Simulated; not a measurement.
# The cost of calculations on Si2SbH7O

Si2SbH7O (SMILES [SiH3]O[SiH2][SbH2]) has 11 atoms, and is taken here as neutral and with spin multiplicity 1. A run at the CCSD(T)/def2-SVP level (111 basis functions) finished in 17 s, on 2 threads of an Intel Xeon Platinum 8259CL (Cascade Lake).

Neighbour distances: Si–Sb 2.58 Å, Si–O 1.66 Å, Sb–H 1.72 Å, Si–H 1.49 to 1.50 Å. Single points, computed with an electronic-structure code. Settings: core potential. Each one ran with 2 threads of an Intel Xeon Platinum 8259CL (Cascade Lake).

| Method | Basis | Energy (hartree) | Correlation energy (hartree) | HOMO–LUMO gap (eV) | Dipole (D) | Wall time | Notes |
| --- | --- | --- | --- | --- | --- | --- | --- |
| PBE0 | def2-TZVPD (245 functions) | −898.46861 | – | 6.52 | 0.34 | 14 s | also forces |
| MP2 | def2-TZVPP (263 functions) | −897.04687 | −0.84348 | – | – | 13 s | 15 frozen orbitals |
| CCSD(T) | def2-SVP (111 functions) | −896.46282 | −0.58027 | – | – | 17 s | 15 frozen orbitals |

No ratio to PBE0/def2-TZVPD is drawn for MP2/def2-TZVPP or CCSD(T)/def2-SVP, since the runs differ in settings.

Another geometry was used too. Neighbour distances: Si–Sb 2.53 Å, Si–O 1.62 Å, Sb–H 1.69 Å, Si–H 1.46 Å. Single point, computed with an electronic-structure code. Settings: def2-SVP (111 functions); no search from other starts; core potential. r²SCAN-D4 took 2.1 s on 2 threads of an Intel Xeon Platinum 8259CL (Cascade Lake). Result: energy −898.47233 hartree, HOMO–LUMO gap 5.11 eV.

The CCSD(T)/def2-SVP run was launched with `dft run input.yaml --threads 2 --pin off --max-ram 4350MiB --events-out events.jsonl --progress --plain --runs-dir runs`.

Each time is the wall time of a single run on a shared host, where other jobs can slow it. The program was a development build of December 2026, and later builds may differ in speed. Unless noted, its times include a search for a lower state from other starts. The results hold for the settings shown, and need not be converged.
